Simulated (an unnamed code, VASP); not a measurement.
# The cost of calculations on SO3

The system is a crystal of composition SO3.

Starting cell: 16 atoms, space group P2_1/c, edges of 6.139, 4.061 and 9.085 Å, angles of 90°, 109.7° and 90°, 13.33 Å³ per atom. Relaxations of cell and atoms, computed with the unnamed code. Settings: a 4×6×4 k mesh; no spin polarisation.

| Method | Basis | Relaxed volume (Å³/atom) | Gap (eV) | Wall time | Hardware | Notes |
| --- | --- | --- | --- | --- | --- | --- |
| PBE | PAW (an earlier set), 420 eV | 16.06 | 5.18 | 28 s | 8 threads, AMD EPYC 9R45 (Zen 5) |  |
| PBEsol | PAW (an earlier set), 420 eV | 15.08 | 5.44 | 20 s | 8 threads, AMD EPYC 9R45 (Zen 5) |  |
| r²SCAN | PAW (an earlier set), 500 eV | 13.93 | 6.20 | 47 s | 8 threads, Intel Xeon 6975P-C (Granite Rapids) | also fields on a grid |

No ratio to PBE is drawn for r²SCAN, since the runs differ in hardware and settings.

Another cell: 16 atoms, space group P2_1/c, edges of 6.254, 4.077 and 9.317 Å, angles of 90°, 110.2° and 90°, 13.94 Å³ per atom. Single point with forces and stress, run with VASP 6.6.1. Settings: plane waves to 520 eV with PAW (O, S); a 2×4×2 k mesh; no spin polarisation; PBE0 (PRECFOCK = Fast) on one NVIDIA H100 GPU and 4 MPI ranks on an AMD EPYC 7R13 (Zen 3). Result: gap 8.22 eV, pressure −4.4 GPa, largest force 1.230 eV/Å.

The forces show that the atoms are well away from equilibrium.

Each step of the PBE0 run was launched with `mpirun -np 4 vasp_std > vasp.out`.

Times are wall-clock times, each measured once on a shared host, where other jobs can slow it. The times of the unnamed code are those of a development build of December 2026. Gaps are read on the k mesh, which can miss the band edges. Results belong to these settings; their convergence is not shown here.
